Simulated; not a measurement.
How long does CCSD(T) take for AlH3SeO2?

AlH3SeO2 (SMILES [OH][Al]([OH])[SeH]) has 7 atoms, and is taken here as neutral and with spin multiplicity 1. A run at the CCSD(T)/def2-TZVPP level (194 basis functions) took 31 s, on 2 threads of an AMD EPYC 9R45 (Zen 5).

Neighbour distances: Al–Se 2.32 Å, Al–O 1.68 Å, Se–H 1.47 Å, O–H 0.95 Å. Single points, computed with an electronic-structure code. Each run used 2 threads of an AMD EPYC 9R45 (Zen 5).

Method     Basis                       Energy (hartree)  Correlation energy (hartree)  HOMO–LUMO gap (eV)  Dipole (D)  Wall time  Notes
LDA        def2-TZVPP (194 functions)  −2790.92241       –                             4.67                –           0.60 s
revPBE-D4  def2-TZVPP (194 functions)  −2796.18589       –                             4.84                –           0.90 s
B97M-V     def2-TZVPP (194 functions)  −2795.93462       –                             5.31                –           3.0 s
r²SCAN-D4  def2-TZVPP (194 functions)  −2796.37364       –                             5.55                1.30        2.0 s      also forces
HSE06-D4   def2-TZVPP (194 functions)  −2795.91448       –                             6.01                –           1.6 s
LC-ωPBE    def2-TZVPP (194 functions)  −2795.98127       –                             11.54               –           1.2 s
PBE0-D4    def2-TZVPP (194 functions)  −2795.92436       –                             6.77                –           1.3 s
B2PLYP     def2-TZVPP (194 functions)  −2795.89451       –                             –                   –           2.1 s      16 frozen orbitals
MP2        def2-QZVPP (363 functions)  −2794.72984       −1.18142                      –                   –           7.0 s      16 frozen orbitals
RPA@PBE    def2-TZVPP (194 functions)  −2794.70257       −1.26994                      –                   –           2.1 s      16 frozen orbitals
CCSD(T)    def2-TZVPP (194 functions)  −2794.36057       −0.87441                      –                   –           31 s       16 frozen orbitals

With matching settings and hardware, B2PLYP/def2-TZVPP took about 0.71 times as long as B97M-V/def2-TZVPP, RPA@PBE/def2-TZVPP about 0.70 times and CCSD(T)/def2-TZVPP about 10 times. A ratio under one can come from fewer iterations or a quieter host. No ratio to B97M-V/def2-TZVPP is drawn for MP2/def2-QZVPP, since the runs differ in settings.

The CCSD(T)/def2-TZVPP run was launched with:
    dft run in.yaml --threads 2 --pin off --events-out ev --progress --plain --max-ram 4352MiB

Each time is the wall time of a single run on a shared host, where other jobs can slow it. The program was a development build of December 2026, and later builds may differ in speed. Unless noted, its times include a search for a lower state from other starts. The results hold for the settings shown, and need not be converged.
